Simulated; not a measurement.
Timings for C2H7BSe: PBE, CCSD(T) and more

C2H7BSe (SMILES BC(C)[SeH]) has 11 atoms, and is taken here as neutral and with spin multiplicity 1. A run at the CCSD(T)/def2-TZVPP level (239 basis functions) needed 2.2 min, on 4 threads of an Arm Neoverse V2.

Neighbour distances include: C–Se 1.96 Å, C–C 1.52 Å, B–C 1.55 Å, Se–H 1.47 Å. Single points, run with an electronic-structure code. Each one ran with 4 threads of an Arm Neoverse V2.

Method     Basis                       Energy (hartree)  Correlation energy (hartree)  HOMO–LUMO gap (eV)  Dipole (D)  Wall time  Notes
PBE-D4     def2-TZVPP (239 functions)  −2506.31627       –                             2.69                1.58        2.2 s      also forces
r²SCAN-D4  def2-TZVPP (239 functions)  −2506.75327       –                             3.33                1.67        4.5 s      also forces
B3LYP-D4   def2-TZVPP (239 functions)  −2506.89655       –                             4.39                1.57        4.0 s      also forces
PBE0-D4    def2-TZVPP (239 functions)  −2506.41829       –                             4.86                –           2.6 s
ωB97X-V    def2-TZVPP (239 functions)  −2506.58753       –                             9.38                –           7.0 s
B2PLYP     def2-TZVPP (239 functions)  −2506.34857       –                             –                   –           4.9 s      12 frozen orbitals
MP2        def2-QZVPP (470 functions)  −2505.46487       −1.06193                      –                   –           21 s       12 frozen orbitals
CCSD(T)    def2-TZVPP (239 functions)  −2505.15363       −0.80318                      –                   –           2.2 min    12 frozen orbitals

On like hardware and at like settings, r²SCAN-D4/def2-TZVPP took about 2.0 times as long as PBE-D4/def2-TZVPP, and B3LYP-D4/def2-TZVPP about 1.8 times. No ratio to PBE-D4/def2-TZVPP is drawn for the other higher levels, since the runs differ in settings.

The CCSD(T)/def2-TZVPP run was launched with:
    dft run in.yaml --threads 4 --pin off --events-out ev --progress --plain --max-ram 10444MiB

Each time is the wall time of a single run on a host shared with other jobs, which makes it rough. The times of the program are those of a development build of December 2026. Unless noted, its times include a search for a lower state from other starts. The results hold for the settings shown, and need not be converged.
